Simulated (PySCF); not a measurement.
# C4H8BPSSi at 2 levels of theory: results, times and hardware

C4H8BPSSi (SMILES [SiH3]PBc1cccs1) has 16 atoms, and is taken here as neutral and with spin multiplicity 1. A TDDFT calculation at the PBE0/def2-SVPD level (239 basis functions) finished in 29 s in PySCF, on 1 thread of an Intel Xeon 6975P-C (Granite Rapids). Every run below took under five minutes.

Neighbour distances include: Si–P 2.23 Å, C–S 1.71 to 1.75 Å, B–P 1.86 Å, C–C 1.36 to 1.40 Å. TDDFT calculations with polarisability, computed with PySCF 2.14.0 (with in-house routines). Settings: density fitting.
- PBE0 (def2-SVPD, 239 functions; 6 singlets and 2 triplets): 29 s on 1 thread of an Intel Xeon 6975P-C (Granite Rapids); lowest singlet excitation 3.96 eV, HOMO–LUMO gap 4.75 eV
- X3LYP (def2-SVP, 164 functions; 3 singlets): 1.9 min on 1 thread of an Intel Xeon at 2.5 GHz; lowest singlet excitation 3.98 eV, HOMO–LUMO gap 4.56 eV

No cost ratio is given, since the runs differ in hardware and settings. A busy host probably lengthened the run of X3LYP/def2-SVP.

Each time is the wall time of a single run on a host shared with other jobs, which makes it rough. The results hold for the settings shown, and need not be converged.
